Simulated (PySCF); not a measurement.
# What ωB97X-D and PBE0 cost for CH10O2Si3

CH10O2Si3 (SMILES C[SiH]([SiH3])O[SiH2]O) has 16 atoms, and is taken here as neutral and with spin multiplicity 1. An NMR calculation at the PBE0/pcSseg-1 level (173 basis functions) took 40 s in PySCF, on 1 thread of an Arm Neoverse N1.

Neighbour distances include: Si–Si 2.35 Å, Si–O 1.65 to 1.68 Å, Si–C 1.87 Å, Si–H 1.49 to 1.50 Å. NMR calculations, run with PySCF 2.14.0 (with in-house routines). Settings: pcSseg-1 (173 functions); density fitting. Hardware for each run: 1 thread of an Arm Neoverse N1.
- PBE0 (continuum solvent, cyclohexane): 40 s; mean C shielding 181.7 ppm, mean H shielding 28.32 ppm, HOMO–LUMO gap 7.80 eV
- ωB97X-D: 50 s; mean C shielding 181.9 ppm, mean H shielding 28.53 ppm, HOMO–LUMO gap 11.35 eV

No ratio is drawn from the two times, since the runs differ in settings.

Each time is the wall time of a single run on a shared host, where other jobs can slow it. The results hold for the settings shown, and need not be converged.
